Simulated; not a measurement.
# What LDA and r²SCAN cost for BaGe3

The system is a crystal of composition BaGe3. A run at the r²SCAN level (4 atoms, 8×8×8 k mesh) needed 9.2 s, on 2 threads of an Arm Neoverse V2. Every run below took under ten seconds.

Cell: 4 atoms, space group Pm-3m, edges of 4.635 Å, angles of 90°, 24.89 Å³ per atom. Single points with forces, stress and populations, computed with an electronic-structure code. Settings: an 8×8×8 k mesh; no spin polarisation. Each one ran with 2 threads of an Arm Neoverse V2.

| Method | Basis | Gap (eV) | Pressure (GPa) | Wall time | Notes |
| --- | --- | --- | --- | --- | --- |
| LDA | PAW, 420 eV | none | −4.2 | 3.4 s |  |
| PBEsol | PAW, 420 eV | none | −2.9 | 3.5 s |  |
| r²SCAN | PAW, 500 eV | none | −0.3 | 9.2 s | also fields on a grid |

No ratio to LDA is drawn for r²SCAN, since the runs differ in settings.

The r²SCAN run was launched with `dft run input.yaml --threads 2 --pin off --max-ram 2662MiB --backend cpu --events-out ev --progress --plain --runs-dir out`.

Each time is the wall time of a single run on a host shared with other jobs, which makes it rough. The times of the program are those of a development build of December 2026. Results belong to these settings; their convergence is not shown here.
